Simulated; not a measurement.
# The cost of calculations on Si47C47Cl

The system is a supercell of composition Si47C47Cl with a charge of −2 per cell. A run at the HSE06 level (95 atoms, 1×1×1 shifted k mesh) needed 39 s, on one NVIDIA H100 GPU and 4 threads of an AMD EPYC 7R13 (Zen 3), building on an earlier run. Every run below took under a minute.

Cell: 95 atoms, edges of 10.718, 10.718 and 10.129 Å, angles of 90°, 90° and 120°, 10.61 Å³ per atom. Single points with forces, run with an electronic-structure code. Settings: spin-polarised; total moment held. Each run used one NVIDIA H100 GPU and 4 threads of an AMD EPYC 7R13 (Zen 3).
- PBE (plane waves to 420 eV with PAW (an earlier set); 2×2×2 shifted mesh; started from an earlier run; also populations, field gradients and analysis of states): 16 s; gap 0.22 eV, largest force 0.154 eV/Å, net moment 1.00 μB
- r²SCAN (plane waves to 500 eV with PAW (an earlier set); 1×1×1 shifted mesh): 4.2 s; gap 0.81 eV, largest force 0.316 eV/Å, net moment 1.00 μB
- HSE06 (plane waves to 420 eV with PAW (an earlier set); 1×1×1 shifted mesh; started from an earlier run; also populations, field gradients and analysis of states): 39 s; largest force 0.414 eV/Å

No ratio to PBE is drawn for r²SCAN or HSE06, since the runs differ in settings. At one k point in this cell, the results of HSE06 may be off.

Times are wall-clock times, each measured once on a host shared with other jobs, which makes it rough. Other jobs may have used the GPU too. The times of the program are those of a development build of December 2026. With spin, its times can include a search for a lower state. Gaps lie between the cell's highest filled and lowest empty level on the k mesh. The results hold for the settings shown, and need not be converged.
